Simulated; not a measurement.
# The cost of calculations on Sn3F4

The system is a crystal of composition Sn3F4. A run at the r²SCAN level (7 atoms, 8×8×8 k mesh) took 2.0 min, on 1 thread of an Intel Xeon at 2.5 GHz (Skylake/Cascade Lake). Every run below took under ten minutes.

Cell: 7 atoms, space group Immm, edges of 5.828 Å, angles of 118.7°, 114.2° and 96.3°, 20.90 Å³ per atom. Single points with forces and stress, computed with an electronic-structure code. Settings: an 8×8×8 k mesh; no spin polarisation. Hardware for each run: 1 thread of an Intel Xeon at 2.5 GHz (Skylake/Cascade Lake).
- PBE (plane waves to 420 eV with PAW; also bands on a path, DOS, Bader charges, populations and fields on a grid): 5.9 min; no gap, pressure 0.0 GPa, largest force 0.001 eV/Å
- r²SCAN (plane waves to 500 eV with PAW): 2.0 min; no gap, pressure −2.7 GPa, largest force 0.136 eV/Å

No ratio is drawn from the two times, since the runs differ in settings.

The r²SCAN run was launched with `dft run input.yaml --threads 1 --pin off --max-ram 2560MiB --backend cpu --events-out ev --progress --plain --runs-dir out`.

Times are wall-clock times, each measured once on a host shared with other jobs, which makes it rough. The times of the program are those of a development build of December 2026. Results belong to these settings; their convergence is not shown here.
